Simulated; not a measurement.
# Ti3O8: results and run times by method

Ti3O8 has 11 atoms, and is taken here with a charge of +1 and with spin multiplicity 2. A run at the PBE0-D4/def2-TZVP level (383 basis functions) took 48 s, on 4 threads of an AMD EPYC 7B13 (Zen 3). Every run below took under five minutes.

Neighbour distances: Ti–Ti 3.24 to 3.35 Å, Ti–O 1.60 to 2.04 Å, O–O 1.50 Å. Single points, run with an electronic-structure code. Settings: def2-TZVP (383 functions); unrestricted; no search from other starts. Each one ran with 4 threads of an AMD EPYC 7B13 (Zen 3).
- PBE-D4 (started from an earlier run): 21 s; energy −3149.25531 hartree
- r²SCAN-D4 (started from an earlier run): 1.7 min; energy −3150.10241 hartree
- PBE0-D4: 48 s; energy −3149.15784 hartree

No ratio to PBE-D4 is drawn for r²SCAN-D4 or PBE0-D4, because of different settings or a start from an earlier run.

The PBE0-D4 run was launched with `dft run in.yaml --threads 4 --pin off --events-out ev --progress --plain --max-ram 6963MiB`.

Times are wall-clock times, each measured once on a shared host, where other jobs can slow it. The program was a development build of December 2026, and later builds may differ in speed. Results belong to these settings; their convergence is not shown here.
